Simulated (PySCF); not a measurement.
The cost of calculations on C4H6O2

C4H6O2 (SMILES CCOC=C=O) has 12 atoms, and is taken here as neutral and with spin multiplicity 1. An NMR calculation at the PBE0/pcSseg-1 level (132 basis functions) took 20 s in PySCF, on 1 thread of an Intel Xeon at 2.7 GHz. Every run below took under a minute.

Neighbour distances: C–O 1.17 to 1.41 Å, C–C 1.30 to 1.52 Å, C–H 1.08 to 1.10 Å. NMR calculations, run with PySCF 2.14.0 (with in-house routines). Settings: density fitting. Each one ran with 1 thread of an Intel Xeon at 2.7 GHz.

Method    Basis                     Mean C shielding (ppm)  Mean H shielding (ppm)  HOMO–LUMO gap (eV)  Wall time  Notes
OLYP      6-31G (66 functions)      94.1                    29.94                   2.04                14 s       continuum solvent, dimethylsulfoxide
PBE0      pcSseg-1 (132 functions)  78.8                    28.78                   4.52                20 s       also field gradients, a triplet excitation and fields on a grid
mPW1PW91  6-31G (66 functions)      97.6                    30.07                   4.38                5.4 s

No ratio to OLYP/6-31G is drawn for PBE0/pcSseg-1 or mPW1PW91/6-31G, since the runs differ in settings.

Times are wall-clock times, each measured once on a shared host, where other jobs can slow it. Results belong to these settings; their convergence is not shown here.
